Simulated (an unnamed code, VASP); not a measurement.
# Timings for GeSi7: PBEsol and HSE06

The system is a periodic cell of composition GeSi7. A run at the HSE06+SOC level (64 atoms, 1×1×1 k mesh) needed 6.6 min in the unnamed code, on one NVIDIA H100 GPU and 2 threads of an AMD EPYC 7R13 (Zen 3).

Cell: 64 atoms, space group P1, edges of 10.918 Å, angles of 90°, 20.34 Å³ per atom. Single point with forces, populations and analysis of states, computed with the unnamed code. Settings: plane waves to 420 eV with fully relativistic PAW; a 1×1×1 k mesh; noncollinear spin. HSE06+SOC took 6.6 min on one NVIDIA H100 GPU and 2 threads of an AMD EPYC 7R13 (Zen 3). Result: gap 1.15 eV, largest force 0.114 eV/Å.

The cell is the same as above. Single point with forces and stress, run with VASP 6.6.1. Settings: plane waves to 520 eV with PAW (Ge_d, Si); a 1×1×1 shifted k mesh; no spin polarisation; symmetry off; PBEsol. Result: gap 0.98 eV, pressure 0.1 GPa, largest force 0.088 eV/Å.

The HSE06+SOC run was launched with `dft run in.yaml --threads 2 --pin off --max-ram 20900MiB --runs-dir r --events-out ev --progress --plain --backend cuda --devices 0, --max-vram 18GiB`.

Each time is the wall time of a single run on a host shared with other jobs, which makes it rough. Other jobs may have used the GPU too. The unnamed code was a development build of December 2026, and later builds may differ in speed. With spin, its times can include a search for a lower state. Gaps are read on the k mesh, which can miss the band edges. The results hold for the settings shown, and need not be converged.
